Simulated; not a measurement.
# Timings for C6H3CaF2O: PBE, MP2 and more

C6H3CaF2O (SMILES Fc1ccc([O][Ca])cc1F) has 13 atoms, and is taken here as neutral and with spin multiplicity 2. A run at the MP2/def2-TZVPPD level took 73 s, on 8 threads of an Arm Neoverse V2. Every run below took under five minutes.

Neighbour distances include: Ca–O 2.01 Å, C–F 1.34 Å, C–O 1.32 Å, C–C 1.38 to 1.40 Å. Single points, run with an electronic-structure code. Settings: def2-TZVPPD; unrestricted. Each one ran with 8 threads of an Arm Neoverse V2.

| Method | Energy (hartree) | Correlation energy (hartree) | Wall time | Notes |
| --- | --- | --- | --- | --- |
| LDA | −1177.46289 | – | 4.7 s |  |
| PBE | −1182.40375 | – | 8.1 s |  |
| HF | −1179.69525 | – | 79 s |  |
| B3LYP | −1183.19419 | – | 21 s |  |
| CAM-B3LYP | −1183.01203 | – | 26 s |  |
| ωB97X-V | −1182.92144 | – | 40 s |  |
| B2PLYP | −1182.67853 | – | 62 s | 14 frozen orbitals |
| MP2 | −1181.52506 | −1.82978 | 73 s | 14 frozen orbitals |

No ratio to PBE is drawn for the higher levels, because of searches for a lower state. ⟨S²⟩ of the unrestricted determinant reaches 1.06, against 0.75 for a pure spin state.

The MP2 run was launched with `dft run input.yaml --threads 8 --pin off --max-ram 16384MiB --backend cpu --events-out ev --progress --plain --runs-dir out`.

Each time is the wall time of a single run on a host shared with other jobs, which makes it rough. The program was a development build of December 2026, and later builds may differ in speed. Unless noted, its times include a search for a lower state from other starts. Results belong to these settings; their convergence is not shown here.
